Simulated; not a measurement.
# CH5NNaS: results and run times by method

CH5NNaS (SMILES C=[NH+][Na-][SH2+]) has 9 atoms, and is taken here with a charge of +1 and with spin multiplicity 1. A run at the r²SCAN-D4/def2-SVP level (86 basis functions) needed 3.6 s, on 2 threads of an AMD EPYC (Zen 3). Every run below took under ten seconds.

Neighbour distances include: Na–S 2.95 Å, Na–N 2.34 Å, C–N 1.26 Å, S–H 1.32 Å. Single points, run with an electronic-structure code. Each one ran with 2 threads of an AMD EPYC (Zen 3).
- r²SCAN-D4 (def2-SVP, 86 functions; no search from other starts): 3.6 s; energy −655.80144 hartree
- HF (STO-3G, 33 functions): 0.70 s; energy −647.00303 hartree

No ratio is drawn from the two times, since the runs differ in settings.

The r²SCAN-D4/def2-SVP run was launched with `dft run input.yaml --threads 2 --pin off --max-ram 4350MiB --events-out events.jsonl --progress --plain --runs-dir runs`.

Each time is the wall time of a single run on a shared host, where other jobs can slow it. The program was a development build of December 2026, and later builds may differ in speed. Unless noted, its times include a search for a lower state from other starts. The results hold for the settings shown, and need not be converged.
